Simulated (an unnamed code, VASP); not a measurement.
# Hf8Zr9N8O18 at 2 levels of theory: results, times and hardware

The system is an interface cell of composition Hf8Zr9N8O18. A relaxation of the atoms at the r²SCAN+rVV10 level (43 atoms, 9×9×1 k mesh) finished in 39 s in the unnamed code, on one NVIDIA H100 GPU and 4 threads of an AMD EPYC 7R13 (Zen 3).

Starting cell: 43 atoms, edges of 6.220, 6.220 and 25.908 Å, angles of 90°, 90° and 120°. Relaxation of the atoms, computed with the unnamed code. Settings: plane waves to 500 eV with PAW (an earlier set); a 9×9×1 k mesh; no spin polarisation. r²SCAN+rVV10 took 39 s on one NVIDIA H100 GPU and 4 threads of an AMD EPYC 7R13 (Zen 3). Result: gap 0.05 eV.

Another structure of this composition: 43 atoms, edges of 6.266, 6.266 and 26.141 Å, angles of 90°, 90° and 120°. Single point with forces and stress, run with VASP 6.6.1. Settings: plane waves to 520 eV with PAW (Hf_pv, N, O, Zr_sv); a 4×4×1 k mesh; no spin polarisation; PBE, with 1 MPI rank on an Intel Xeon (Emerald Rapids). Result: gap 0.22 eV, largest force 0.153 eV/Å.

Times are wall-clock times, each measured once on a host shared with other jobs, which makes it rough. Other jobs may have used the GPU too. The unnamed code was a development build of December 2026, and later builds may differ in speed. Gaps lie between the cell's highest filled and lowest empty level on the k mesh. Results belong to these settings; their convergence is not shown here.
